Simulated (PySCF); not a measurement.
The cost of calculations on C9H10O

C9H10O (SMILES CCC(=O)c1ccccc1) has 20 atoms, and is taken here as neutral and with spin multiplicity 1. An NMR calculation at the PBE0/pcSseg-1 level (220 basis functions) finished in 45 s in PySCF, on 1 thread of an Arm Neoverse V2.

Neighbour distances: C–O 1.21 Å, C–C 1.39 to 1.52 Å, C–H 1.09 to 1.10 Å. NMR calculation with field gradients and fields on a grid, computed with PySCF 2.14.0 (with in-house routines). Settings: pcSseg-1 (220 functions); density fitting; continuum solvent, chloroform. PBE0 took 45 s on 1 thread of an Arm Neoverse V2. Result: mean C shielding 66.2 ppm, mean H shielding 26.26 ppm, HOMO–LUMO gap 5.83 eV.

Another geometry was used too. Neighbour distances: C–O 1.21 Å, C–C 1.38 to 1.52 Å, C–H 1.08 to 1.09 Å. Single point, computed with PySCF 2.14.0 (with in-house routines). Settings: def2-SVP (190 functions); density fitting; continuum solvent, chloroform. B3LYP took 15 s on 1 thread of an Intel Xeon at 2.6 GHz. Result: energy −423.90775 hartree, HOMO–LUMO gap 5.37 eV, dipole 3.57 D.

Each time is the wall time of a single run on a shared host, where other jobs can slow it. Results belong to these settings; their convergence is not shown here.
